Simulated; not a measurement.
# C5H7NS: results and run times by method

C5H7NS (SMILES N#CCCC1CS1) has 14 atoms, and is taken here as neutral and with spin multiplicity 1. A run at the CCSD(T)/def2-SVP level (137 basis functions) took 20 s, on 4 threads of an Arm Neoverse V1. Every run below took under a minute.

Neighbour distances: C–S 1.81 to 1.82 Å, C–N 1.16 Å, C–C 1.46 to 1.53 Å, C–H 1.09 to 1.10 Å. Single points, computed with an electronic-structure code. Hardware for each run: 4 threads of an Arm Neoverse V1.
- MP2 (def2-TZVPP, 326 functions; 11 frozen orbitals): 7.5 s; energy −646.65755 hartree, correlation energy −1.18643 hartree
- CCSD(T) (def2-SVP, 137 functions; 11 frozen orbitals): 20 s; energy −646.11267 hartree, correlation energy −1.05834 hartree

No ratio is drawn from the two times, since the runs differ in settings.

Another geometry was used too. Neighbour distances: C–S 1.80 to 1.81 Å, C–N 1.14 Å, C–C 1.44 to 1.54 Å, C–H 1.08 to 1.09 Å. Single point, computed with an electronic-structure code. Settings: def2-SVP (137 functions); no search from other starts. r²SCAN-D4 took 1.7 s on 4 threads of an Arm Neoverse V1. Result: energy −647.16751 hartree.

The CCSD(T)/def2-SVP run was launched with `dft run input.yaml --threads 4 --pin off --max-ram 7830MiB --events-out events.jsonl --progress --plain --runs-dir runs`.

Times are wall-clock times, each measured once on a shared host, where other jobs can slow it. The program was a development build of December 2026, and later builds may differ in speed. Unless noted, its times include a search for a lower state from other starts. Results belong to these settings; their convergence is not shown here.
